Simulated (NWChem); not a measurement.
# The cost of calculations on CH2BN

CH2BN has 5 atoms, and is taken here with a charge of −2 and with spin multiplicity 1. A run at the CCSDT/STO-3G level (17 basis functions) finished in 5.1 s in NWChem, on 1 thread of an Intel Xeon at 2.6 GHz (Ice Lake). Every run below took under ten seconds.

Neighbour distances: C–N 1.19 Å, B–C 1.46 Å, B–H 1.21 Å. Single point, run with NWChem 7.3.0. Settings: STO-3G (17 functions). CCSDT (3 frozen orbitals) took 5.1 s on 1 thread of an Intel Xeon at 2.6 GHz (Ice Lake). Result: energy −116.17595 hartree, correlation energy −0.20010 hartree.

The highest filled level lies above zero in at least one run, where the extra charge is then held only by the finite basis.

Neighbour distances: C–N 1.19 Å, B–C 1.46 Å, B–H 1.21 Å. Single point, computed with NWChem 7.3.0. Settings: 6-311G. B3LYP-D3(BJ) took 2.6 s on 1 thread of an Intel Xeon 6975P-C (Granite Rapids). Result: energy −118.67785 hartree.

The CCSDT/STO-3G run was launched with `python run.py`.

Each time is the wall time of a single run on a host shared with other jobs, which makes it rough. The results hold for the settings shown, and need not be converged.
